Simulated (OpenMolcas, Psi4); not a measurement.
# The cost of calculations on C2F2N

C2F2N (SMILES N#C[C](F)F) has 5 atoms, and is taken here as neutral and with spin multiplicity 2.

Neighbour distances: C–F 1.32 Å, C–N 1.16 Å, C–C 1.37 Å. Single points with forces, computed with OpenMolcas 26.06. Settings: unrestricted. Each run used 1 thread of an Intel Xeon Platinum 8259CL (Cascade Lake).

| Method | Basis | Energy (hartree) | Dipole (D) | Wall time |
| --- | --- | --- | --- | --- |
| PBE | 6-31G (45 functions) | −330.12564 | 1.71 | 33 s |
| HF | def2-SVP (70 functions) | −328.72014 | 1.22 | 13 s |
| B3LYP | 6-31G* (70 functions) | −330.53835 | 1.95 | 53 s |
| PBE0 | def2-SVP (70 functions) | −329.95976 | 1.76 | 51 s |

With matching settings and hardware, PBE0/def2-SVP took about 4.0 times as long as HF/def2-SVP. No ratio to HF/def2-SVP is drawn for B3LYP/6-31G*, since the runs differ in settings. ⟨S²⟩ of the unrestricted determinant reaches 0.96, against 0.75 for a pure spin state.

The geometry is the same as above. Single point, computed with Psi4 1.11. Settings: aug-cc-pVDZ (115 functions); unrestricted; density fitting for correlation. B2PLYP (5 frozen orbitals) result: energy −330.34101 hartree.

The B2PLYP/aug-cc-pVDZ run was launched with `psi4 -n 1 c2f2n.dat c2f2n.out`.

Times are wall-clock times, each measured once on a shared host, where other jobs can slow it. Results belong to these settings; their convergence is not shown here.
